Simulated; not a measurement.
# Timings for Au2: PBE, B2PLYP and more

Au2 has 2 atoms, and is taken here with a charge of −1 and with spin multiplicity 2. A run at the B2PLYP/def2-TZVPPD level (118 basis functions) needed 12 s, on 4 threads of an AMD EPYC (Zen 3). Every run below took under a minute.

Neighbour distances: Au–Au 2.64 Å. Single points, run with an electronic-structure code. Settings: unrestricted; core potential. Each run used 4 threads of an AMD EPYC (Zen 3).

| Method | Basis | Energy (hartree) | Wall time | Notes |
| --- | --- | --- | --- | --- |
| LDA | def2-TZVPPD (118 functions) | −271.17619 | 13 s |  |
| PBE-D4 | def2-TZVPPD (118 functions) | −271.64709 | 19 s |  |
| r²SCAN-D4 | def2-TZVPPD (118 functions) | −271.67450 | 10 s |  |
| B3LYP-D4 | def2-TZVPPD (118 functions) | −271.66494 | 7.2 s |  |
| PBE0-D4 | def2-SVPD (70 functions) | −271.52892 | 6.9 s |  |
| ωB97M-V | def2-TZVPPD (118 functions) | −271.36320 | 20 s |  |
| B2PLYP | def2-TZVPPD (118 functions) | −271.28116 | 12 s | no frozen orbitals |

No ratio to PBE-D4/def2-TZVPPD is drawn for the higher levels, because of different settings or searches for a lower state.

The B2PLYP/def2-TZVPPD run was launched with `dft run input.yaml --threads 4 --pin off --max-ram 10240MiB --backend cpu --events-out ev --progress --plain --runs-dir out`.

Times are wall-clock times, each measured once on a host shared with other jobs, which makes it rough. The program was a development build of December 2026, and later builds may differ in speed. Unless noted, its times include a search for a lower state from other starts. Results belong to these settings; their convergence is not shown here.
